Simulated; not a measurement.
# The cost of calculations on Ba32O31

The system is a supercell of composition Ba32O31 with a charge of −1 per cell. A run at the HSE06 level (63 atoms, 1×1×1 shifted k mesh) took 2.3 min, on one NVIDIA GB300 GPU and 8 threads of an Arm Neoverse V2.

Cell: 63 atoms, edges of 10.981 Å, angles of 90°, 21.02 Å³ per atom. Single point with forces, populations and analysis of states, computed with an electronic-structure code. Settings: plane waves to 420 eV with PAW; a 1×1×1 shifted k mesh; spin-polarised; symmetry off. HSE06 took 2.3 min on one NVIDIA GB300 GPU and 8 threads of an Arm Neoverse V2. Result: gap 0.22 eV, largest force 0.042 eV/Å, net moment 3.00 μB.

At one k point in this cell, the results of HSE06 may be off.

Starting cell: 63 atoms, edges of 10.981 Å, angles of 90°, 21.02 Å³ per atom. Its atoms' positions may differ from those above. Relaxation of the atoms, computed with an electronic-structure code. Further output: populations. Settings: plane waves to 420 eV with PAW; a 1×1×1 shifted k mesh; spin-polarised; symmetry off. PBEsol took 9.4 s on one NVIDIA GB300 GPU and 8 threads of an Arm Neoverse V2. Result: gap 0.01 eV, net moment 3.00 μB.

The HSE06 run was launched with `dft run in.yaml --threads 8 --pin off --max-ram 118750MiB --runs-dir r --events-out ev --progress --plain --backend cuda --devices 0,`.

Each time is the wall time of a single run on a host shared with other jobs, which makes it rough. Other jobs may have used the GPU too. The times of the program are those of a development build of December 2026. With spin, its times can include a search for a lower state. Gaps lie between the cell's highest filled and lowest empty level on the k mesh. The results hold for the settings shown, and need not be converged.
